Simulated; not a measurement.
# How long does r²SCAN take for CeRu3?

The system is a crystal of composition CeRu3. A run at the r²SCAN level (4 atoms, 8×8×8 k mesh) finished in 32 s, on 2 threads of an Arm Neoverse V2. Every run below took under a minute.

Cell: 4 atoms, space group Pm-3m, edges of 4.044 Å, angles of 90°, 16.54 Å³ per atom. Single points with forces and stress, run with an electronic-structure code. Settings: an 8×8×8 k mesh. Hardware for each run: 2 threads of an Arm Neoverse V2.

| Method | Basis | Gap (eV) | Pressure (GPa) | Wall time | Notes |
| --- | --- | --- | --- | --- | --- |
| PBE | PAW, 420 eV | none | 0.0 | 2.6 s | no spin polarisation |
| r²SCAN | PAW, 500 eV | none | −3.6 | 32 s | spin-polarised; also populations and fields on a grid |

No ratio is drawn from the two times, since the runs differ in settings.

The r²SCAN run was launched with `dft run input.yaml --threads 2 --pin off --max-ram 2662MiB --backend cpu --events-out ev --progress --plain --runs-dir out`.

Times are wall-clock times, each measured once on a shared host, where other jobs can slow it. The program was a development build of December 2026, and later builds may differ in speed. With spin, its times can include a search for a lower state. Some runs may not have reached the lowest state. Results belong to these settings; their convergence is not shown here.
